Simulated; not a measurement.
# How long does r²SCAN take for C5H4BrFO?

C5H4BrFO (SMILES FC1=CCC(Br)=CO1) has 12 atoms, and is taken here as neutral and with spin multiplicity 1. A run at the r²SCAN-D4/def2-SVP level (150 basis functions) took 2.2 s, on 4 threads of an Arm Neoverse V1. Every run below took under ten seconds.

Neighbour distances include: C–Br 1.90 Å, C–F 1.34 Å, C–O 1.36 to 1.37 Å, C–C 1.32 to 1.50 Å. Single points, run with an electronic-structure code. Each run used 4 threads of an Arm Neoverse V1.
- r²SCAN-D4 (def2-SVP, 150 functions; no search from other starts): 2.2 s; energy −2941.32984 hartree
- HF (STO-3G, 57 functions): 0.30 s; energy −2905.86332 hartree

No ratio is drawn from the two times, since the runs differ in settings.

The r²SCAN-D4/def2-SVP run was launched with `dft run input.yaml --threads 4 --pin off --max-ram 7830MiB --events-out events.jsonl --progress --plain --runs-dir runs`.

Times are wall-clock times, each measured once on a shared host, where other jobs can slow it. The times of the program are those of a development build of December 2026. Unless noted, its times include a search for a lower state from other starts. Results belong to these settings; their convergence is not shown here.
